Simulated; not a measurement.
# The cost of calculations on C5H2AlClF6O3

C5H2AlClF6O3 has 18 atoms, and is taken here with a charge of +1 and with spin multiplicity 2. A run at the CAM-B3LYP/def2-mTZVP level (331 basis functions) needed 6.5 s, on one NVIDIA H100 GPU and 10 threads of an AMD EPYC 7R13 (Zen 3). Every run below took under five minutes.

Neighbour distances include: Al–Cl 2.09 Å, Al–O 1.68 to 1.83 Å, C–F 1.33 Å, C–O 1.26 Å. Single points with forces, run with an electronic-structure code. Settings: unrestricted.

| Method | Basis | Energy (hartree) | Wall time | Hardware |
| --- | --- | --- | --- | --- |
| B97 | 6-31G* (236 functions) | −1718.45967 | 2.3 min | 10 threads, AMD EPYC 7R13 (Zen 3) |
| CAM-B3LYP | def2-mTZVP (331 functions) | −1719.06641 | 6.5 s | 1 × NVIDIA H100 + 10 threads, AMD EPYC 7R13 (Zen 3) |

No cost ratio is given, since the runs differ in hardware and settings.

The CAM-B3LYP/def2-mTZVP run was launched with `dft run in.yaml --threads 10 --pin off --events-out ev --progress --plain --max-ram 110592MiB --backend cuda --devices 0, --max-vram 75GiB`.

Each time is the wall time of a single run on a host shared with other jobs, which makes it rough. The program was a development build of December 2026, and later builds may differ in speed. Unless noted, its times include a search for a lower state from other starts. The results hold for the settings shown, and need not be converged.
